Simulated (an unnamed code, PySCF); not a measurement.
# C3H8F2OSi at 4 levels of theory: results, times and hardware

C3H8F2OSi (SMILES COC(CF)[SiH2]F) has 15 atoms, and is taken here as neutral and with spin multiplicity 1. A run at the CCSD(T)/def2-SVP level (142 basis functions) took 38 s in the unnamed code, on 4 threads of an Arm Neoverse V1.

Neighbour distances include: Si–F 1.64 Å, Si–C 1.90 Å, C–F 1.39 Å, C–O 1.41 to 1.42 Å. Single points, run with the unnamed code. Each run used 4 threads of an Arm Neoverse V1.
- MP2 (def2-TZVPP, 340 functions; 11 frozen orbitals): 11 s; energy −682.52201 hartree, correlation energy −1.37130 hartree
- CCSD(T) (def2-SVP, 142 functions; 11 frozen orbitals): 38 s; energy −681.72568 hartree, correlation energy −1.15750 hartree

No ratio is drawn from the two times, since the runs differ in settings.

Another geometry was used too. Neighbour distances include: Si–F 1.62 Å, Si–C 1.91 Å, C–F 1.38 Å, C–O 1.41 to 1.42 Å. NMR calculation with field gradients and fields on a grid, run with PySCF 2.14.0 (with in-house routines). Settings: pcSseg-1 (166 functions); density fitting; PBE0. Result: mean C shielding 109.0 ppm, mean H shielding 27.37 ppm, HOMO–LUMO gap 7.91 eV.

Another geometry was used too. Neighbour distances include: Si–F 1.61 Å, Si–C 1.91 Å, C–F 1.38 Å, C–O 1.41 to 1.42 Å. Single point, computed with the unnamed code. Settings: def2-SVP (142 functions); no search from other starts. r²SCAN-D4 took 2.0 s on 4 threads of an Arm Neoverse V1. Result: energy −682.94218 hartree.

The CCSD(T)/def2-SVP run was launched with `dft run input.yaml --threads 4 --pin off --max-ram 7830MiB --events-out events.jsonl --progress --plain --runs-dir runs`.

Times are wall-clock times, each measured once on a shared host, where other jobs can slow it. The unnamed code was a development build of December 2026, and later builds may differ in speed. Unless noted, its times include a search for a lower state from other starts. Results belong to these settings; their convergence is not shown here.
